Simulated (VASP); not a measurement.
# AgCdSbS2: results and run times by method

The system is a crystal of composition AgCdSbS2. A run at the r²SCAN level (10 atoms, 7×7×3 k mesh) needed 24 min in VASP, with 1 MPI rank on an AMD EPYC (Zen 5).

Cell: 10 atoms, space group C2/m, edges of 3.760, 6.468 and 9.242 Å, angles of 88.9°, 90° and 106.9°, 21.50 Å³ per atom. Single points with forces and stress, computed with VASP 6.6.1. Settings: no spin polarisation.
- PBEsol (plane waves to 500 eV with PAW (Ag, Cd, S, Sb); 5×5×2 mesh; also fields on a grid): 2.7 min with 1 MPI rank on an Intel Xeon; no gap, pressure 9.0 GPa, largest force 2.446 eV/Å
- revPBE (plane waves to 500 eV with PAW (Ag, Cd, S, Sb); 5×5×2 mesh): 2.8 min with 1 MPI rank on an Intel Xeon; no gap, pressure 14.6 GPa, largest force 2.566 eV/Å
- r²SCAN (plane waves to 550 eV with PAW (Ag, Cd, S, Sb); 7×7×3 mesh; also fields on a grid): 24 min with 1 MPI rank on an AMD EPYC (Zen 5); no gap, pressure 11.6 GPa, largest force 2.306 eV/Å

No ratio to PBEsol is drawn for r²SCAN, since the runs differ in hardware and settings. The forces show that the atoms are well away from equilibrium. The time of r²SCAN includes a first step with PBE, which took 5.5 min.

Each step of the r²SCAN run was launched with `mpirun -np 1 vasp_std > vasp.out`.

Times are wall-clock times, each measured once on a host shared with other jobs, which makes it rough. Results belong to these settings; their convergence is not shown here.
